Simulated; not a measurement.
# The cost of calculations on Si3HCl

Si3HCl (SMILES [Si]=[Si]=[SiH]Cl) has 5 atoms, and is taken here as neutral and with spin multiplicity 1. A run at the r²SCAN-D4/def2-SVP level (77 basis functions) finished in 4.8 s, on 1 thread of an AMD EPYC (Zen 3). Every run below took under ten seconds.

Neighbour distances: Si–Cl 2.13 Å, Si–Si 2.16 to 2.19 Å, Si–H 1.48 Å. Single points, run with an electronic-structure code. Each one ran with 1 thread of an AMD EPYC (Zen 3).

| Method | Basis | Energy (hartree) | HOMO–LUMO gap (eV) | Wall time | Notes |
| --- | --- | --- | --- | --- | --- |
| r²SCAN-D4 | def2-SVP (77 functions) | −1328.66341 | 0.99 | 4.8 s | no search from other starts |
| HF | STO-3G (37 functions) | −1311.75421 | – | 2.0 s |  |

No cost ratio is given, since the runs differ in settings. A busy host probably lengthened the run of HF/STO-3G.

The r²SCAN-D4/def2-SVP run was launched with `dft run input.yaml --threads 1 --pin off --max-ram 2610MiB --events-out events.jsonl --progress --plain --runs-dir runs`.

Each time is the wall time of a single run on a shared host, where other jobs can slow it. The program was a development build of December 2026, and later builds may differ in speed. Unless noted, its times include a search for a lower state from other starts. Results belong to these settings; their convergence is not shown here.
